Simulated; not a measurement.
# What PBE and CCSDT(Q) cost for HfNH3

HfNH3 has 5 atoms, and is taken here with a charge of +1 and with spin multiplicity 6, which need not be its ground state. A run at the CCSDT(Q)/def2-SVP level (61 basis functions) finished in 7.6 min, on 1 thread of an Arm Neoverse N1. Every run below took under ten minutes.

Neighbour distances: Hf–N 2.29 Å, N–H 1.02 Å. Single points, run with an electronic-structure code. Settings: core potential.

| Method | Basis | Energy (hartree) | Correlation energy (hartree) | Wall time | Hardware | Notes |
| --- | --- | --- | --- | --- | --- | --- |
| LDA | def2-SVP (61 functions) | −103.26139 | – | 21 s | 1 thread, Arm Neoverse N1 | unrestricted |
| PBE | def2-SVP (61 functions) | −103.82561 | – | 54 s | 1 thread, Arm Neoverse N1 | unrestricted |
| r²SCAN | def2-SVP (61 functions) | −103.87803 | – | 1.7 min | 1 thread, Arm Neoverse N1 | unrestricted |
| HF | def2-SVP (61 functions) | −103.07228 | – | 9.0 s | 1 thread, Arm Neoverse N1 | unrestricted |
| HSE06 | def2-SVP (61 functions) | −103.79976 | – | 56 s | 1 thread, Arm Neoverse N1 | unrestricted |
| PBE0 | def2-SVP (61 functions) | −103.80318 | – | 36 s | 1 thread, Arm Neoverse N1 | unrestricted |
| ωB97M-V | def2-SVP (61 functions) | −103.75018 | – | 2.5 min | 1 thread, Arm Neoverse N1 | unrestricted |
| B2PLYP | def2-SVP (61 functions) | −103.63291 | – | 3.2 min | 1 thread, Arm Neoverse N1 | 5 frozen orbitals; unrestricted |
| RPA@PBE | def2-SVP (61 functions) | −103.40500 | −0.35136 | 72 s | 1 thread, Arm Neoverse N1 | 5 frozen orbitals; unrestricted |
| SC-NEVPT2(11,11) | def2-SVP (61 functions) | −103.23870 | – | 29 s | 1 thread, Arm Neoverse N1 | frozen core; restricted open-shell |
| CCSD(T) | def2-SVP (61 functions) | −103.27549 | −0.20321 | 62 s | 1 thread, Arm Neoverse N1 | 5 frozen orbitals; unrestricted |
| CCSD(T) | def2-TZVPP (129 functions) | −103.41097 | −0.25291 | 70 s | 1 × NVIDIA H100 + 2 threads, AMD EPYC 7R13 (Zen 3) | 5 frozen orbitals; unrestricted; also forces |
| CCSDT(Q) | def2-SVP (61 functions) | −103.27627 | −0.20399 | 7.6 min | 1 thread, Arm Neoverse N1 | 5 frozen orbitals; unrestricted |

No ratio to PBE/def2-SVP is drawn for the higher levels, because of different hardware or settings or searches for a lower state. CCSDT(Q)/def2-SVP lies 0.78 millihartree below CCSD(T)/def2-SVP.

The CCSDT(Q)/def2-SVP run was launched with `dft run in.yaml --threads 1 --pin off --events-out ev --progress --plain --max-ram 2393MiB`.

Times are wall-clock times, each measured once on a host shared with other jobs, which makes it rough. Other jobs may have used the GPU too. The times of the program are those of a development build of December 2026. Unless noted, its times include a search for a lower state from other starts. The results hold for the settings shown, and need not be converged.
